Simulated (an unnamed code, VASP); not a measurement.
# Timings for PoCl2: PBE, PBE0 and more

The system is a crystal of composition PoCl2. A run at the PBE0 level (3 atoms, 6×4×4 k mesh) took 65 min in VASP, with 1 MPI rank on an Intel Xeon Platinum 8559C (Emerald Rapids).

Cell: 3 atoms, space group P4/mmm, edges of 3.336, 4.769 and 4.769 Å, angles of 90°, 25.29 Å³ per atom. Single points with forces, computed with VASP 6.6.1. Settings: no spin polarisation.
- PBE (plane waves to 450 eV with PAW (Cl, Po_d); 8×6×6 mesh; also stress): 14 s with 8 MPI ranks on an Intel Xeon Platinum 8488C (Sapphire Rapids); no gap, pressure 6.9 GPa
- r²SCAN (plane waves to 590 eV with PAW (Cl, Po_d); 8×6×6 mesh; also stress): 3.8 min with 1 MPI rank on an Intel Xeon Platinum 8559C (Emerald Rapids); no gap, pressure 6.2 GPa
- PBE0 (plane waves to 450 eV with PAW (Cl, Po_d); 6×4×4 mesh): 65 min with 1 MPI rank on an Intel Xeon Platinum 8559C (Emerald Rapids); no gap

No ratio to PBE is drawn for r²SCAN or PBE0, since the runs differ in hardware and settings. The times of r²SCAN and PBE0 include a first step with PBE, which took 44 s and 19 s.

Starting cell: 3 atoms, space group P4/mmm, edges of 3.450, 4.996 and 4.996 Å, angles of 90°, 28.71 Å³ per atom. Relaxation at fixed volume, computed with the unnamed code. Settings: plane waves to 600 eV with PAW; a 6×6×6 k mesh; no spin polarisation; r²SCAN-D3(BJ)-ATM. Result: no gap.

Each step of the PBE0 run was launched with `mpirun -np 1 vasp_std > vasp.out`.

Each time is the wall time of a single run on a shared host, where other jobs can slow it. Results belong to these settings; their convergence is not shown here.
